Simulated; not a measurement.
# Timings for CH4BF2In: MP2 and CCSD(T)

CH4BF2In has 9 atoms, and is taken here as neutral and with spin multiplicity 3, which need not be its ground state. A run at the CCSD(T)/def2-SVP level (102 basis functions) took 1.7 min, on 2 threads of an Intel Xeon at 2.5 GHz (Skylake/Cascade Lake). Every run below took under five minutes.

Neighbour distances include: In–F 2.23 Å, In–C 2.18 Å, B–F 1.51 Å, C–H 1.09 to 1.10 Å. Single points, computed with an electronic-structure code. Settings: unrestricted; core potential. Each one ran with 2 threads of an Intel Xeon at 2.5 GHz (Skylake/Cascade Lake).

| Method | Basis | Energy (hartree) | Correlation energy (hartree) | Wall time | Notes |
| --- | --- | --- | --- | --- | --- |
| MP2 | def2-TZVPP (230 functions) | −454.14343 | −1.02365 | 26 s | 8 frozen orbitals |
| CCSD(T) | def2-SVP (102 functions) | −453.50072 | −0.70720 | 1.7 min | 8 frozen orbitals |

No ratio is drawn from the two times, since the runs differ in settings.

The CCSD(T)/def2-SVP run was launched with `dft run input.yaml --threads 2 --pin off --max-ram 4350MiB --events-out events.jsonl --progress --plain --runs-dir runs`.

Times are wall-clock times, each measured once on a host shared with other jobs, which makes it rough. The times of the program are those of a development build of December 2026. Unless noted, its times include a search for a lower state from other starts. The results hold for the settings shown, and need not be converged.
